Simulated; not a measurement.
# What PBE and CCSD(T) cost for CHBSi

CHBSi has 4 atoms, and is taken here as neutral and with spin multiplicity 5, which need not be its ground state. A run at the CCSD(T)/def2-QZVPP level (214 basis functions) finished in 7.6 min, on 4 threads of an Arm Neoverse V2.

Neighbour distances: B–Si 1.91 Å, B–C 1.40 Å, Si–H 1.52 Å. Single points, computed with an electronic-structure code. Settings: unrestricted.

| Method | Basis | Energy (hartree) | Correlation energy (hartree) | Dipole (D) | Wall time | Hardware | Notes |
| --- | --- | --- | --- | --- | --- | --- | --- |
| LDA | cc-pVDZ (51 functions) | −350.91077 | – | – | 2.0 s | 1 thread, Arm Neoverse V2 |  |
| PBE | cc-pVDZ (51 functions) | −352.49497 | – | – | 4.5 s | 1 thread, Arm Neoverse V2 |  |
| r²SCAN | cc-pVDZ (51 functions) | −352.67542 | – | 0.30 | 14 s | 1 thread, Arm Neoverse V2 | also forces |
| HF | cc-pVDZ (51 functions) | −351.82008 | – | – | 1.6 s | 1 thread, Arm Neoverse V2 |  |
| B3LYP | cc-pVDZ (51 functions) | −352.75237 | – | – | 2.5 s | 1 thread, Arm Neoverse V2 |  |
| BHLYP | cc-pVDZ (51 functions) | −352.69389 | – | – | 3.6 s | 1 thread, Arm Neoverse V2 |  |
| PBE0 | cc-pVDZ (51 functions) | −352.52676 | – | 0.75 | 3.3 s | 1 thread, Arm Neoverse V2 | also forces |
| B2PLYP | cc-pVDZ (51 functions) | −352.52849 | – | – | 4.4 s | 1 thread, Arm Neoverse V2 | 7 frozen orbitals |
| MP2 | STO-3G (20 functions) | −348.20810 | −0.07105 | – | 0.24 s | 1 thread, Arm Neoverse V2 | 7 frozen orbitals; no search from other starts; scalar-relativistic; also forces |
| RPA@PBE | cc-pVDZ (51 functions) | −352.21167 | −0.44205 | – | 6.5 s | 1 thread, Arm Neoverse V2 | 7 frozen orbitals |
| CCSD(T) | cc-pVDZ (51 functions) | −352.07432 | −0.25425 | – | 38 s | 1 thread, Arm Neoverse V2 | 7 frozen orbitals; also forces |
| CCSD(T) | def2-TZVPP (118 functions) | −352.14608 | −0.30484 | – | 21 s | 1 × NVIDIA H100 + 2 threads, AMD EPYC 7R13 (Zen 3) | 7 frozen orbitals |
| CCSD(T) | def2-QZVPP (214 functions) | −352.17200 | −0.32023 | – | 7.6 min | 4 threads, Arm Neoverse V2 | 7 frozen orbitals |
| CCSDT(Q) | cc-pVDZ (51 functions) | −352.07903 | −0.25895 | – | 69 s | 1 thread, Arm Neoverse V2 | 7 frozen orbitals |

No ratio to PBE/cc-pVDZ is drawn for the higher levels, because of different hardware or settings or searches for a lower state. ⟨S²⟩ of the unrestricted determinant reaches 6.36, against 6.00 for a pure spin state. CCSDT(Q)/cc-pVDZ lies 4.71 millihartree below CCSD(T)/cc-pVDZ. The T1 diagnostic reaches 0.100, so coupled cluster is less dependable here than usual.

The CCSD(T)/def2-QZVPP run was launched with `dft run in.yaml --threads 4 --pin off --events-out ev --progress --plain --max-ram 9574MiB`.

Each time is the wall time of a single run on a host shared with other jobs, which makes it rough. Other jobs may have used the GPU too. The program was a development build of December 2026, and later builds may differ in speed. Unless noted, its times include a search for a lower state from other starts. Results belong to these settings; their convergence is not shown here.
